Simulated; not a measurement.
# How long does CCSD(T) take for CClOS?

CClOS (SMILES O=C=S.[Cl-]) has 4 atoms, and is taken here with a charge of −1 and with spin multiplicity 1. A run at the CCSD(T)/def2-TZVPPD level (179 basis functions) took 40 s, on 2 threads of an Arm Neoverse V2. Every run below took under a minute.

Neighbour distances: C–S 1.56 Å, C–O 1.17 Å. No bond of normal length joins Cl and COS, which come within 2.99 Å. Single points, run with an electronic-structure code. Each one ran with 2 threads of an Arm Neoverse V2.

| Method | Basis | Energy (hartree) | Correlation energy (hartree) | HOMO–LUMO gap (eV) | Wall time | Notes |
| --- | --- | --- | --- | --- | --- | --- |
| BLYP-D4 | def2-TZVPPD (179 functions) | −971.90060 | – | – | 1.9 s |  |
| PBE-D4 | def2-TZVPPD (179 functions) | −971.43245 | – | – | 1.5 s |  |
| B97M-V | def2-TZVPPD (179 functions) | −971.66017 | – | – | 6.5 s |  |
| r²SCAN-D4 | def2-TZVPPD (179 functions) | −971.78943 | – | – | 3.4 s |  |
| HF | STO-3G (28 functions) | −958.88322 | – | – | 0.10 s |  |
| B3LYP-D4 | def2-TZVPPD (179 functions) | −971.94210 | – | – | 2.5 s |  |
| HSE06-D4 | def2-TZVPPD (179 functions) | −971.46533 | – | – | 2.5 s |  |
| PBE0-D4 | def2-TZVPPD (179 functions) | −971.48540 | – | 4.79 | 2.1 s |  |
| B2PLYP | def2-TZVPPD (179 functions) | −971.57281 | – | – | 4.0 s | 12 frozen orbitals |
| MP2 | def2-QZVPPD (287 functions) | −970.75913 | −0.82008 | – | 8.0 s | 12 frozen orbitals |
| CCSD(T) | def2-TZVPPD (179 functions) | −970.72898 | −0.81700 | – | 40 s | 12 frozen orbitals |

On like hardware and at like settings, PBE0-D4/def2-TZVPPD took about 1.4 times as long as PBE-D4/def2-TZVPPD, B2PLYP/def2-TZVPPD about 2.6 times and CCSD(T)/def2-TZVPPD about 27 times. No ratio to PBE-D4/def2-TZVPPD is drawn for MP2/def2-QZVPPD, since the runs differ in settings.

The CCSD(T)/def2-TZVPPD run was launched with `dft run in.yaml --threads 2 --pin off --events-out ev --progress --plain --max-ram 5222MiB`.

Times are wall-clock times, each measured once on a host shared with other jobs, which makes it rough. The program was a development build of December 2026, and later builds may differ in speed. Unless noted, its times include a search for a lower state from other starts. The results hold for the settings shown, and need not be converged.
